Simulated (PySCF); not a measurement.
The cost of calculations on C4H9BN

C4H9BN (SMILES [BH3-]N(C)CC#C) has 15 atoms, and is taken here with a charge of −1 and with spin multiplicity 1. An NMR calculation at the PBE0/def2-TZVP level (240 basis functions) needed 24 s in PySCF, on 1 thread of an Arm Neoverse V2. Every run below took under a minute.

Neighbour distances include: C–N 1.43 to 1.44 Å, B–N 1.56 Å, C–C 1.20 to 1.46 Å, C–H 1.05 to 1.12 Å. NMR calculations, run with PySCF 2.14.0 (with in-house routines). Settings: density fitting. Each run used 1 thread of an Arm Neoverse V2.

Method  Basis                      Mean C shielding (ppm)  Mean H shielding (ppm)  HOMO–LUMO gap (eV)  Wall time  Notes
PBE0    def2-TZVP (240 functions)  123.1                   29.76                   5.62                24 s
X3LYP   pcSseg-1 (147 functions)   116.0                   29.78                   5.44                18 s       also field gradients

No cost ratio is given, since the runs differ in settings.

Each time is the wall time of a single run on a host shared with other jobs, which makes it rough. Results belong to these settings; their convergence is not shown here.
